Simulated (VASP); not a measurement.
# Na2In2Sn3 at 2 levels of theory: results, times and hardware

The system is a crystal of composition Na2In2Sn3. A run at the r²SCAN level (7 atoms, 8×8×4 k mesh) finished in 21 min in VASP, with 1 MPI rank on an AMD EPYC (Zen 5).

Cell: 7 atoms, space group P-4m2, edges of 4.548, 4.548 and 9.981 Å, angles of 90°, 29.50 Å³ per atom. Single points with forces and stress, run with VASP 6.6.1. Settings: an 8×8×4 k mesh; no spin polarisation.
- PBE (plane waves to 500 eV with PAW (In_d, Na_pv, Sn_d)): 4.9 min with 1 MPI rank on an Intel Xeon; no gap, pressure −0.1 GPa, largest force 0.001 eV/Å
- r²SCAN (plane waves to 550 eV with PAW (In_d, Na_pv, Sn_d); also fields on a grid): 21 min with 1 MPI rank on an AMD EPYC (Zen 5); no gap, pressure −1.2 GPa, largest force 0.065 eV/Å

No cost ratio is given, since the runs differ in hardware and settings. The time of r²SCAN includes a first step with PBE, which took 4.6 min.

Each step of the r²SCAN run was launched with `mpirun -np 1 vasp_std > vasp.out`.

Each time is the wall time of a single run on a host shared with other jobs, which makes it rough. The results hold for the settings shown, and need not be converged.
